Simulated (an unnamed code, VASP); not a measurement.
# How long does HSE06 take for HfSO?

The system is a slab of composition HfSO. A run at the HSE06 level (3 atoms, 6×6×1 k mesh) needed 68 s in the unnamed code, on 4 threads of an Intel Xeon 6975P-C (Granite Rapids).

Cell: 3 atoms, edges of 3.298, 3.298 and 30.304 Å, angles of 90°, 90° and 120°. Single points with forces, stress and bands on a path, run with the unnamed code. Settings: no spin polarisation.

| Method | Basis | k mesh | Gap (eV) | Largest force (eV/Å) | Wall time | Hardware | Notes |
| --- | --- | --- | --- | --- | --- | --- | --- |
| PBE | PAW, 420 eV | 12×12×1 | 1.26 | 0.313 | 3.1 s | 4 threads, Intel Xeon 6975P-C (Granite Rapids) | also fields on a grid |
| r²SCAN | PAW, 500 eV | 12×12×1 | 1.57 | 0.002 | 6.5 s | 4 threads, Intel Xeon 6975P-C (Granite Rapids) |  |
| HSE06 | PAW, 420 eV | 6×6×1 | 2.06 | 0.110 | 68 s | 4 threads, Intel Xeon 6975P-C (Granite Rapids) |  |
| HSE06 | PAW, 420 eV | 6×6×1 | 2.06 | 0.110 | 33 s | 1 × NVIDIA H100 + 2 threads, AMD EPYC 7R13 (Zen 3) |  |

No ratio to PBE is drawn for r²SCAN, HSE06 (CPU) or HSE06 (GPU), since the runs differ in hardware or settings.

The cell is the same as above. Single points with forces and stress, computed with VASP 6.6.1. Settings: a 6×6×1 k mesh; no spin polarisation. Each one ran with 1 MPI rank on an Intel Xeon.

| Method | Basis | Gap (eV) | Largest force (eV/Å) | Notes |
| --- | --- | --- | --- | --- |
| PBE | PAW (Hf_pv, O, S), 520 eV | 1.27 | 0.212 |  |
| r²SCAN | PAW (Hf_pv, O, S), 580 eV | 1.57 | 0.148 |  |
| PBE0 | PAW (Hf_pv, O, S), 520 eV | 2.79 | 0.309 | also fields on a grid |

The gap is 1.52 eV wider with PBE0 than with PBE.

Another structure of this composition, at the start: 3 atoms, edges of 3.416, 3.416 and 29.853 Å, angles of 90°, 90° and 120°. Relaxations of the atoms and part of the cell, computed with the unnamed code. Settings: a 12×12×1 k mesh; no spin polarisation. Each run used 4 threads of an Arm Neoverse V1.

| Method | Basis | Gap (eV) | Wall time | Notes |
| --- | --- | --- | --- | --- |
| PBEsol | PAW, 420 eV | 1.85 | 22 s | also fields on a grid |
| r²SCAN | PAW, 500 eV | 2.38 | 39 s |  |

No cost ratio is given, since the runs differ in settings.

Another structure of this composition, at the start: 3 atoms, edges of 3.403, 3.403 and 29.853 Å, angles of 90°, 90° and 120°. Relaxation of the atoms and part of the cell, run with the unnamed code. Further output: fields on a grid. Settings: plane waves to 420 eV with PAW; a 6×6×1 k mesh; no spin polarisation. HSE06 took 3.8 min on 4 threads of an Arm Neoverse V1. Result: gap 3.00 eV.

The HSE06 (single point, CPU) run was launched with `dft run input.yaml --threads 4 --pin off --max-ram 5529MiB --backend cpu --events-out ev --progress --plain --runs-dir out`.

Times are wall-clock times, each measured once on a shared host, where other jobs can slow it. Other jobs may have used the GPU too. The times of the unnamed code are those of a development build of December 2026. Gaps lie between the cell's highest filled and lowest empty level on the k mesh. The results hold for the settings shown, and need not be converged.
